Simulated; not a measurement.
# The cost of calculations on TiI4

The system is a crystal of composition TiI4. A relaxation of cell and atoms at the r²SCAN+rVV10 level (10 atoms, 4×4×4 k mesh) finished in 5.4 min, on 4 threads of an Arm Neoverse V1. Every run below took under ten minutes.

Starting cell: 10 atoms, space group P2/m, edges of 7.518, 7.518 and 9.408 Å, angles of 124.8°, 124.8° and 59.8°, 34.56 Å³ per atom. Relaxation of cell and atoms, computed with an electronic-structure code. Further output: fields on a grid. Settings: plane waves to 500 eV with PAW; a 4×4×4 k mesh; no spin polarisation. r²SCAN+rVV10 took 5.4 min on 4 threads of an Arm Neoverse V1. Result: relaxed volume 35.84 Å³/atom, gap 0.03 eV.

Starting cell: 10 atoms, space group C2/m, edges of 8.059, 8.059 and 9.651 Å, angles of 125°, 125° and 58.6°, 40.30 Å³ per atom. Relaxation of cell and atoms, computed with an electronic-structure code. Settings: plane waves to 420 eV with PAW; a 4×4×4 k mesh; no spin polarisation. PBEsol took 2.0 min on 4 threads of an Arm Neoverse V1. Result: relaxed volume 34.56 Å³/atom, gap 0.01 eV.

The r²SCAN+rVV10 run was launched with `dft run input.yaml --threads 4 --pin off --max-ram 4608MiB --backend cpu --events-out ev --progress --plain --runs-dir out`.

Times are wall-clock times, each measured once on a shared host, where other jobs can slow it. The times of the program are those of a development build of December 2026. Gaps are read on the k mesh, which can miss the band edges. Results belong to these settings; their convergence is not shown here.
